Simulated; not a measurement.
# Timings for C2H8AlNO: PBE, CCSD(T) and more

C2H8AlNO has 13 atoms, and is taken here as neutral and with spin multiplicity 1. A run at the CCSD(T)/def2-TZVPP level (278 basis functions) finished in 62 s, on 8 threads of a virtual AMD Turin.

Neighbour distances include: Al–O 1.74 Å, Al–N 2.04 Å, Al–C 1.90 to 1.95 Å, C–O 1.48 Å. The geometry need not be a minimum. Single points, computed with an electronic-structure code. Hardware for each run: 8 threads of a virtual AMD Turin.

| Method | Basis | Energy (hartree) | Correlation energy (hartree) | HOMO–LUMO gap (eV) | Wall time | Notes |
| --- | --- | --- | --- | --- | --- | --- |
| BLYP-D4 | def2-TZVPP (278 functions) | −453.49760 | – | – | 1.6 s |  |
| PBE-D4 | def2-TZVPP (278 functions) | −453.16503 | – | – | 1.4 s |  |
| B97M-V | def2-TZVPP (278 functions) | −453.46662 | – | – | 3.0 s |  |
| r²SCAN-D4 | def2-TZVPP (278 functions) | −453.41427 | – | – | 1.8 s |  |
| HF | STO-3G (37 functions) | −446.06645 | – | – | 0.25 s |  |
| B3LYP-D4 | def2-TZVPP (278 functions) | −453.59942 | – | – | 1.6 s |  |
| PBE0-D4 | def2-TZVPP (278 functions) | −453.20215 | – | 4.93 | 1.6 s |  |
| ωB97M-V | def2-TZVPP (278 functions) | −453.44484 | – | – | 3.1 s |  |
| B2PLYP | def2-TZVPP (278 functions) | −453.26901 | – | – | 2.9 s | 9 frozen orbitals |
| MP2 | def2-QZVPP (538 functions) | −452.71449 | −0.96328 | – | 12 s | 9 frozen orbitals |
| RPA@PBE | def2-TZVPP (278 functions) | −453.14655 | −1.46864 | – | 4.4 s | 9 frozen orbitals |
| CCSD(T) | def2-TZVPP (278 functions) | −452.70867 | −0.97500 | – | 62 s | 9 frozen orbitals |

With matching settings and hardware, B2PLYP/def2-TZVPP took about 2.1 times as long as PBE-D4/def2-TZVPP, RPA@PBE/def2-TZVPP about 3.2 times and CCSD(T)/def2-TZVPP about 45 times. No ratio to PBE-D4/def2-TZVPP is drawn for MP2/def2-QZVPP, since the runs differ in settings.

The CCSD(T)/def2-TZVPP run was launched with `dft run in.yaml --threads 8 --pin off --events-out ev --progress --plain --max-ram 19148MiB`.

Times are wall-clock times, each measured once on a shared host, where other jobs can slow it. The times of the program are those of a development build of December 2026. Unless noted, its times include a search for a lower state from other starts. Results belong to these settings; their convergence is not shown here.
